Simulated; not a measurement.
# AlH4SOF at 2 levels of theory: results, times and hardware

AlH4SOF has 8 atoms, and is taken here as neutral and with spin multiplicity 1. A geometry optimisation at the CAM-B3LYP-D4/6-31G* level (76 basis functions) finished in 35 s, on 2 threads of an Intel Xeon 6975P-C (Granite Rapids). Every run below took under a minute.

Neighbour distances at the start include: Al–F 1.68 Å, Al–O 1.70 Å, S–H 1.35 to 1.38 Å, Al–H 1.56 Å. No bond of normal length joins AlH2OF and H2S, which come within 2.12 Å. Geometry optimisation, run with an electronic-structure code. Settings: 6-31G* (76 functions). CAM-B3LYP-D4 took 35 s on 2 threads of an Intel Xeon 6975P-C (Granite Rapids). Result: energy −818.14576 hartree, dipole 3.68 D.

Neighbour distances at the start include: Al–F 1.69 Å, Al–O 1.72 Å, S–H 1.36 to 1.39 Å, Al–H 1.58 Å. No bond of normal length joins AlH2OF and H2S, which come within 2.12 Å. Geometry optimisation, computed with an electronic-structure code. Settings: 6-31G* (76 functions). PBE-D4 took 59 s on 1 thread of an Arm Neoverse V2. Result: energy −817.68419 hartree, dipole 3.79 D.

The CAM-B3LYP-D4 run was launched with `dft run input.yaml --threads 2 --pin off --max-ram 3072MiB --backend cpu --events-out ev --progress --plain --runs-dir out`.

Each time is the wall time of a single run on a host shared with other jobs, which makes it rough. The times of the program are those of a development build of December 2026. Unless noted, its times include a search for a lower state from other starts. Results belong to these settings; their convergence is not shown here.
